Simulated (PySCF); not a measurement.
# How long does PBE0 take for C5H8N2Si?

C5H8N2Si (SMILES C=N[SiH2]n1cccc1) has 16 atoms, and is taken here as neutral and with spin multiplicity 1. An NMR calculation at the PBE0/pcSseg-1 level (183 basis functions) needed 26 s in PySCF, on 1 thread of an Arm Neoverse V2. Every run below took under a minute.

Neighbour distances include: Si–N 1.72 to 1.75 Å, C–N 1.25 to 1.37 Å, C–C 1.36 to 1.42 Å, Si–H 1.46 Å. NMR calculations, run with PySCF 2.14.0 (with in-house routines). Settings: pcSseg-1 (183 functions); density fitting.
- PW91: 35 s on 1 thread of an AMD EPYC 7B13 (Zen 3); mean C shielding 51.4 ppm, mean H shielding 24.63 ppm, HOMO–LUMO gap 2.76 eV
- PBE0 (also field gradients and a triplet excitation): 26 s on 1 thread of an Arm Neoverse V2; mean C shielding 54.7 ppm, mean H shielding 24.71 ppm, HOMO–LUMO gap 4.90 eV

No ratio is drawn from the two times, since the runs differ in hardware and settings.

Each time is the wall time of a single run on a host shared with other jobs, which makes it rough. The results hold for the settings shown, and need not be converged.
